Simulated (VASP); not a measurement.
# MgS (Fm-3m) in VASP: notebook

The runs below take MgS through elastic constants, equation of state, with PBEsol, r2SCAN+D3(BJ), MS2.

All numbers are computed with VASP 6.6.1; they aren't measurements. Logs are shortened: lines on timing, memory, paths and dates and some standing lists are left out, and cuts for length are marked.

### 1 The cell of the first run

The structure is cubic, space group Fm-3m (No. 225). The conventional cell has a = 5.203 Å, b = 5.203 Å, c = 5.203 Å, α = 90.00°, β = 90.00°, γ = 90.00°. S (site symmetry m-3m) has 6 Mg at 2.60 Å within 3.4 Å. Mg (site symmetry m-3m) has 6 S at 2.60 Å within 3.4 Å.

### 2 Elastic constants, PBEsol

File INCAR:

```
PREC = Accurate
ENCUT = 600
EDIFF = 1E-8
ISMEAR = -1
SIGMA = 0.05
LREAL = F
LASPH = T
NELM = 80
ALGO = Normal
ISIF = 3
LWAVE = F
LCHARG = T
GGA = PS
IBRION = 6
NFREE = 2
POTIM = 0.015
NSW = 1
```

File KPOINTS:

```
regular mesh
0
Gamma
  7 7 7
```

File POSCAR:

```
MgS
1.0
    0.0000000000      2.6016500000      2.6016500000
    2.6016500000      0.0000000000      2.6016500000
    2.6016500000      2.6016500000      0.0000000000
S Mg
1 1
Direct
    0.5000000000      0.5000000000      0.5000000000
    0.0000000000      0.0000000000      0.0000000000
```

Potentials or basis: VASP PAW PBE potentials, release 64 (S, Mg).

Command:

```sh
$ cat potpaw_PBE.64/S/POTCAR potpaw_PBE.64/Mg/POTCAR > POTCAR
$ mpirun -np 1 vasp_std > vasp.out
```

OUTCAR:

```text
PREC = Accurate
   ENCUT = 600
   EDIFF = 1E-8
   ISMEAR = -1
   LREAL = F
   LASPH = T
   NELM = 80
   ISIF = 3
   GGA = PS
   IBRION = 6
   NFREE = 2
   POTIM = 0.015
   NSW = 1

 ion  position               nearest neighbor table
   1  0.500  0.500  0.500-   2 2.60   2 2.60   2 2.60   2 2.60   2 2.60   2 2.60
   2  0.000  0.000  0.000-   1 2.60   1 2.60   1 2.60   1 2.60   1 2.60   1 2.60

  LATTYP: Found a face centered cubic cell.
 ALAT       =     5.2033000000

  Lattice vectors:

 A1 = (   0.0000000000,   2.6016500000,   2.6016500000)
 A2 = (   2.6016500000,   0.0000000000,   2.6016500000)
 A3 = (   2.6016500000,   2.6016500000,   0.0000000000)

Analysis of symmetry for initial positions (statically):
=====================================================================
 Subroutine PRICEL returns:
 Original cell was already a primitive cell.

 Routine SETGRP: Setting up the symmetry group for a
 face centered cubic supercell.

 Subroutine GETGRP returns: Found 48 space group operations
 (whereof 48 operations were pure point group operations)
 out of a pool of 48 trial point group operations.

The static configuration has the point symmetry O_h .

Analysis of symmetry for dynamics (positions and initial velocities):
=====================================================================
 Subroutine PRICEL returns:
 Original cell was already a primitive cell.

 Routine SETGRP: Setting up the symmetry group for a
 face centered cubic supercell.

 Subroutine GETGRP returns: Found 48 space group operations
 (whereof 48 operations were pure point group operations)
 out of a pool of 48 trial point group operations.

The dynamic configuration has the point symmetry O_h .

 Subroutine INISYM returns: Found 48 space group operations
 (whereof 48 operations are pure point group operations),
 and found     1 'primitive' translations

----------------------------------------------------------------------------------------

                                     Primitive cell

  volume of cell :      35.2190

  direct lattice vectors                    reciprocal lattice vectors
     0.000000000  2.601650000  2.601650000    -0.192185728  0.192185728  0.192185728
     2.601650000  0.000000000  2.601650000     0.192185728 -0.192185728  0.192185728
     2.601650000  2.601650000  0.000000000     0.192185728  0.192185728 -0.192185728

  length of vectors
     3.679288715  3.679288715  3.679288715     0.332875446  0.332875446  0.332875446

  position of ions in fractional coordinates (direct lattice)
     0.500000000  0.500000000  0.500000000
     0.000000000  0.000000000  0.000000000

  ion indices of the primitive-cell ions
   primitive index   ion index
                 1           1
                 2           2

----------------------------------------------------------------------------------------

 KPOINTS: regular mesh

Automatic generation of k-mesh.
 Grid dimensions read from file:
 generate k-points for:    7    7    7

 Generating k-lattice:

  Cartesian coordinates                     Fractional coordinates (reciprocal lattice)
    -0.027455104  0.027455104  0.027455104     0.142857143  0.000000000  0.000000000
     0.027455104 -0.027455104  0.027455104     0.000000000  0.142857143  0.000000000
[... 103 lines left out ...]

------------------------ aborting loop because EDIFF is reached ----------------------------------------

  FORCE on cell =-STRESS in cart. coord.  units (eV):
  Direction    XX          YY          ZZ          XY          YZ          ZX
  --------------------------------------------------------------------------------------
  -------------------------------------------------------------------------------------
  Total       -0.2426858     -0.2426858     -0.2426858      0.0000000      0.0000000      0.0000000
  in kB      -11.0402339    -11.0402339    -11.0402339      0.0000000      0.0000000      0.0000000
  external PRESSURE =     -11.0402339 kB  Pullay stress =       0.0000000 kB
[... 89 lines left out ...]
  FREE ENERGIE OF THE ION-ELECTRON SYSTEM (eV)
  ---------------------------------------------------
  free  energy   TOTEN  =        -9.0730261444 eV

  energy  without entropy=       -9.0730261443  energy(sigma->0) =       -9.07302614

[... ionic steps 4 to 14 ...]

--------------------------------------- Ionic step       15  -------------------------------------------

 number of electron       7.9999999 magnetization

------------------------ aborting loop because EDIFF is reached ----------------------------------------
[... 67 lines left out ...]
--------------------------------------- Ionic step       17  -------------------------------------------

 number of electron       7.9999999 magnetization

 Free energy of the ion-electron system (eV)
  ---------------------------------------------------
  ext. energy  EPLUGINS =         0.00000000
  ---------------------------------------------------
  free energy    TOTEN  =        -9.07284799 eV

  energy without entropy =       -9.07284799  energy(sigma->0) =       -9.07284799

 E-fermi :   4.6686     XC(G=0):  -9.8364

 val. band max:        3.6755951184   @ k =   0.0000   0.0000   0.0000
 cond. band min:       6.5930643285   @ k =   0.4286   0.4286   0.0000
 fundamental gap:      2.9174692101
 Fermi energy:         4.6686453218

 k-point     1 :       0.0000    0.0000    0.0000
  band No.  band energies     occupation
      1      -9.0075      2.00000
      2       3.6752      2.00000
      3       3.6756      2.00000
      4       3.6756      2.00000
      5       7.2685      0.00000
      6      11.5291      0.00000
      7      11.5291      0.00000
      8      11.5295      0.00000
[... 243 lines left out ...]
 k-point    24 :       0.0000   -0.4286    0.1429
  band No.  band energies     occupation
      1      -7.5964      2.00000
      2      -0.9627      2.00000
      3       2.1409      2.00000
      4       2.9098      2.00000
      5       8.8480      0.00000
      6       9.9229      0.00000
      7      11.0668      0.00000
      8      13.7835      0.00000

 [... further k-points ...]

------------------------ aborting loop because EDIFF is reached ----------------------------------------

  FORCE on cell =-STRESS in cart. coord.  units (eV):
  Direction    XX          YY          ZZ          XY          YZ          ZX
  --------------------------------------------------------------------------------------
  -------------------------------------------------------------------------------------
  Total       -0.2370383     -0.2430899     -0.2430899      0.0000000      0.0000000      0.0000000
  in kB      -10.7833188    -11.0586167    -11.0586167      0.0000000      0.0000000      0.0000000
  external PRESSURE =     -10.9668507 kB  Pullay stress =       0.0000000 kB
[... 17 lines left out ...]
  FREE ENERGIE OF THE ION-ELECTRON SYSTEM (eV)
  ---------------------------------------------------
  free  energy   TOTEN  =        -9.0728479854 eV

  energy  without entropy=       -9.0728479853  energy(sigma->0) =       -9.07284799

 INTERNAL STRAIN TENSORS FROM STRAINED CELLS
 ============================================

 INTERNAL STRAIN TENSOR FOR ION    1 for displacements in x,y,z  (eV/Angst):
          X           Y           Z          XY          YZ          ZX
  --------------------------------------------------------------------------------
  x     0.00000     0.00000     0.00000     0.00000     0.00000    -0.00000
  y     0.00000    -0.00000    -0.00000    -0.00000    -0.00000    -0.00000
  z    -0.00000    -0.00000     0.00000    -0.00000     0.00000     0.00000

 INTERNAL STRAIN TENSORS FROM DISPLACED ATOMS
 ============================================

 INTERNAL STRAIN TENSOR FOR ION    1 for displacements in x,y,z  (eV/Angst):
          X           Y           Z          XY          YZ          ZX
  --------------------------------------------------------------------------------
  x     0.00000     0.00000     0.00000     0.00000     0.00000     0.00000
  y     0.00000     0.00000     0.00000     0.00000     0.00000     0.00000
  z     0.00000     0.00000     0.00000     0.00000     0.00000     0.00000

 INTERNAL STRAIN TENSOR FOR ION    2 for displacements in x,y,z  (eV/Angst):
          X           Y           Z          XY          YZ          ZX
  --------------------------------------------------------------------------------
  x     0.00000     0.00000     0.00000     0.00000     0.00000     0.00000
  y     0.00000     0.00000     0.00000     0.00000     0.00000     0.00000
  z     0.00000     0.00000     0.00000     0.00000     0.00000     0.00000

 Eigenvectors and eigenvalues of the dynamical matrix
 ----------------------------------------------------

   1 f  =    7.028908 THz    44.163931 2PiTHz  234.459129 cm-1    29.069214 meV
             X         Y         Z           dx          dy          dz
      2.601650  2.601650  2.601650     0.654325    0.054619    0.000998
      0.000000  0.000000  0.000000    -0.751623   -0.062740   -0.001146
[... 21 lines left out ...]
   6 f/i=    0.000256 THz     0.001607 2PiTHz    0.008532 cm-1     0.001058 meV
             X         Y         Z           dx          dy          dz
      2.601650  2.601650  2.601650    -0.100435    0.746932   -0.029657
      0.000000  0.000000  0.000000    -0.087434    0.650242   -0.025818

--------------------------------------------------------------------------------------------------------

 ELASTIC MODULI CONTR FROM IONIC RELAXATION (kBar)
 Direction    XX          YY          ZZ          XY          YZ          ZX
 --------------------------------------------------------------------------------
 XX           0.0000      0.0000      0.0000      0.0000      0.0000      0.0000
 YY           0.0000      0.0000      0.0000      0.0000      0.0000      0.0000
 ZZ           0.0000      0.0000      0.0000      0.0000      0.0000      0.0000
 XY           0.0000      0.0000      0.0000      0.0000      0.0000      0.0000
 YZ           0.0000      0.0000      0.0000      0.0000      0.0000      0.0000
 ZX           0.0000      0.0000      0.0000      0.0000      0.0000      0.0000
 --------------------------------------------------------------------------------

 TOTAL ELASTIC MODULI (kBar)
 Direction    XX          YY          ZZ          XY          YZ          ZX
 --------------------------------------------------------------------------------
 XX        1454.0413    409.2874    409.2874      0.0000     -0.0000      0.0000
 YY         409.2874   1454.0413    409.2874      0.0000     -0.0000      0.0000
 ZZ         409.2874    409.2874   1454.0413     -0.0000      0.0000      0.0000
 XY           0.0000      0.0000     -0.0000    536.7675      0.0000      0.0000
 YZ          -0.0000     -0.0000      0.0000      0.0000    536.7675     -0.0000
 ZX           0.0000      0.0000      0.0000      0.0000     -0.0000    536.7675
 --------------------------------------------------------------------------------
```

It took 6.9 min on 1 thread of Intel Xeon 8259CL, shared host; peak memory 0.24 GiB.

What came out:

```
Elastic constants C11, C12, C44                         : 144, 40, 54 GPa
Voigt bulk modulus                                      : 75 GPa
Highest phonon frequency at Γ, LO-TO splitting left out : 234 cm⁻¹
```

Phonon frequencies in cm⁻¹ (negative: imaginary):
```
              q point        frequencies
(0.000, 0.000, 0.000)  0 0 0 234 234 234
```

Elastic tensor in Voigt notation (GPa, in the Cartesian axes of the cell as first typed):
```
144  40  40   0   0   0
 40 144  40   0   0   0
 40  40 144   0   0   0
  0   0   0  54   0   0
  0   0   0   0  54   0
  0   0   0   0   0  54
```

Clamped-ion elastic tensor (GPa):
```
144  40  40   0   0   0
 40 144  40   0   0   0
 40  40 144   0   0   0
  0   0   0  54   0   0
  0   0   0   0  54   0
  0   0   0   0   0  54
```

Pressure term: the cell is under a tension of 1.1 GPa (a pressure of −1.1 GPa), the mean of the first three numbers on OUTCAR's first "in kB" line. VASP's IBRION = 6 tables leave the pressure out of the nine constants of the upper-left block (C11, C12, …, C33). This is a convention, and it matters only for a stressed cell: the moduli and the test of stability need the slopes of stress against strain, which include it. So 1.1 GPa was taken from those nine, and the others, such as C44, are unchanged. That makes C11 144 GPa in place of 145, and the Voigt bulk modulus 75 GPa in place of 76. The table in the OUTCAR excerpt is as VASP printed it.

Caveat: the cell is under stress, which shifts elastic constants; the PAW data sets were made with another functional, which shifts forces and pressure a little.

### 3 Elastic constants, r2SCAN+D3(BJ)

File INCAR:

```
PREC = Accurate
ENCUT = 600
EDIFF = 1E-8
ISMEAR = 0
SIGMA = 0.01
LREAL = False
LASPH = True
NELM = 100
ALGO = Normal
ISIF = 3
LWAVE = False
LCHARG = False
METAGGA = R2SCAN
LMIXTAU = True
IVDW = 12
VDW_S6 = 1.0
VDW_S8 = 0.78981345
VDW_A1 = 0.49484001
VDW_A2 = 5.73083694
NBANDS = 11
IBRION = 6
NFREE = 2
POTIM = 0.015
NSW = 1
```

File KPOINTS:

```
Automatic mesh
0
Gamma
  7 7 7
```

POSCAR is that of step 2.

Potentials or basis: VASP PAW PBE potentials, release 64 (S, Mg).

Command:

```sh
$ cat potpaw_PBE.64/S/POTCAR potpaw_PBE.64/Mg/POTCAR > POTCAR
$ mpirun -np 1 vasp_std > vasp.out
```

Wall time 48 min (1 thread of Intel Xeon 8259CL, shared host); peak memory 0.27 GiB.

Results (log left out):

* Elastic constants C11, C12, C44: 146, 41, 61 GPa
* Voigt bulk modulus: 76 GPa
* Highest phonon frequency at Γ, LO-TO splitting left out: 235 cm⁻¹
* Dispersion energy per atom: -0.167 eV

Phonon frequencies in cm⁻¹ (negative: imaginary):
```tsv
q point	frequencies
(0.000, 0.000, 0.000)	0 0 0 235 235 235
```

Elastic tensor in Voigt notation (GPa, in the Cartesian axes of the cell as first typed):
```
146  41  41   0   0   0
 41 146  41   0   0   0
 41  41 146   0   0   0
  0   0   0  61   0   0
  0   0   0   0  61   0
  0   0   0   0   0  61
```

Clamped-ion elastic tensor (GPa):
```
146  41  41   0   0   0
 41 146  41   0   0   0
 41  41 146   0   0   0
  0   0   0  61   0   0
  0   0   0   0  61   0
  0   0   0   0   0  61
```

Pressure term: here the cell is under a tension of 2.0 GPa (a pressure of −2.0 GPa), so 2.0 GPa was taken from the nine constants of the upper-left block (C11, C12, …, C33). That makes C11 146 GPa in place of 148, and the Voigt bulk modulus 76 GPa in place of 78.

Caveat: the cell is under stress, which shifts elastic constants; three body term missing; the PAW data sets were made with another functional, which shifts forces and pressure a little.

### 4 Equation of state, MS2

File POSCAR.step1:

```
MgS
1.0
    0.0000000000      2.5303357197      2.5303357197
    2.5303357197      0.0000000000      2.5303357197
    2.5303357197      2.5303357197      0.0000000000
S Mg
1 1
Direct
    0.5000000000      0.5000000000      0.5000000000
    0.0000000000      0.0000000000      0.0000000000
```

File POSCAR.step2:

```
MgS
1.0
    0.0000000000      2.5664882573      2.5664882573
    2.5664882573      0.0000000000      2.5664882573
    2.5664882573      2.5664882573      0.0000000000
S Mg
1 1
Direct
    0.5000000000      0.5000000000      0.5000000000
    0.0000000000      0.0000000000      0.0000000000
```

File POSCAR.step3:

```
MgS
1.0
    0.0000000000      2.6016500000      2.6016500000
    2.6016500000      0.0000000000      2.6016500000
    2.6016500000      2.6016500000      0.0000000000
S Mg
1 1
Direct
    0.5000000000      0.5000000000      0.5000000000
    0.0000000000      0.0000000000      0.0000000000
```

File POSCAR.step4:

```
MgS
1.0
    0.0000000000      2.6358861629      2.6358861629
    2.6358861629      0.0000000000      2.6358861629
    2.6358861629      2.6358861629      0.0000000000
S Mg
1 1
Direct
    0.5000000000      0.5000000000      0.5000000000
    0.0000000000      0.0000000000      0.0000000000
```

File POSCAR.step5:

```
MgS
1.0
    0.0000000000      2.6692553530      2.6692553530
    2.6692553530      0.0000000000      2.6692553530
    2.6692553530      2.6692553530      0.0000000000
S Mg
1 1
Direct
    0.5000000000      0.5000000000      0.5000000000
    0.0000000000      0.0000000000      0.0000000000
```

File INCAR:

```
METAGGA = MS2 ; ISMEAR = 0
SIGMA = 0.03 ; LWAVE = F
LCHARG = F ; ISIF = 2
NSW = 0 ; PREC = Accurate
LASPH = T ; LREAL = F
ALGO = Normal ; EDIFF = 1E-6
NELM = 120 ; GGA_COMPAT = F
ENCUT = 340 ; EFERMI = MIDGAP
LMIXTAU = T
```

File KPOINTS:

```
Automatic mesh
0
Gamma
  7 7 7
  0 0 0
```

Command:

```sh
$ cat potpaw_PBE.64/S/POTCAR potpaw_PBE.64/Mg/POTCAR > POTCAR
$ cp POSCAR.step1 POSCAR
$ mpirun -np 1 vasp_std > vasp.out
$ cp POSCAR.step2 POSCAR
$ mpirun -np 1 vasp_std > vasp.out
$ cp POSCAR.step3 POSCAR
$ mpirun -np 1 vasp_std > vasp.out
$ cp POSCAR.step4 POSCAR
$ mpirun -np 1 vasp_std > vasp.out
$ cp POSCAR.step5 POSCAR
$ mpirun -np 1 vasp_std > vasp.out
```

Run time: 55 s. Hardware: 1 thread of Intel Xeon 6975P-C (Granite Rapids), shared host; peak memory 0.14 GiB.

It converged, with:

| Quantity | Value |
| --- | --- |
| Equilibrium volume | 17.37 Å³/atom |
| Bulk modulus | 82 GPa |
| Pressure derivative of the bulk modulus | 4.1 (rough: it moves with the points fitted) |

Energy against volume, from the lowest point:
| volume (Å³/atom) | energy (meV/atom) |
| --- | --- |
| 16.201 | 22.15 |
| 16.905 | 2.62 |
| 17.609 | 0.00 |
| 18.314 | 11.12 |
| 19.018 | 33.37 |

Caveat: the PAW data sets were made with another functional, which shifts forces and pressure a little.

[end of part 1 of 2]
